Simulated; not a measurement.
# Timings for C3H4F2: r²SCAN and PBE0

C3H4F2 (SMILES C=CC(F)F) has 9 atoms, and is taken here as neutral and with spin multiplicity 3, which need not be its ground state. A run at the PBE0/def2-TZVPD level (227 basis functions) needed 16 s, on 1 thread of an Arm Neoverse V1.

Neighbour distances: C–F 1.35 Å, C–C 1.33 to 1.49 Å, C–H 1.09 to 1.10 Å. Single point, computed with an electronic-structure code. Settings: def2-TZVPD (227 functions); unrestricted. PBE0 took 16 s on 1 thread of an Arm Neoverse V1. Result: energy −316.02898 hartree.

Another geometry was used too. Neighbour distances: C–F 1.36 Å, C–C 1.32 to 1.50 Å, C–H 1.08 to 1.10 Å. Single point, run with an electronic-structure code. Settings: def2-SVP (90 functions); unrestricted; no search from other starts. r²SCAN-D4 took 4.8 s on 1 thread of an Arm Neoverse V1. Result: energy −315.82468 hartree.

The PBE0/def2-TZVPD run was launched with `dft run input.yaml --threads 1 --pin off --max-ram 2610MiB --events-out events.jsonl --progress --plain --runs-dir runs`.

Times are wall-clock times, each measured once on a shared host, where other jobs can slow it. The times of the program are those of a development build of December 2026. Unless noted, its times include a search for a lower state from other starts. Results belong to these settings; their convergence is not shown here.
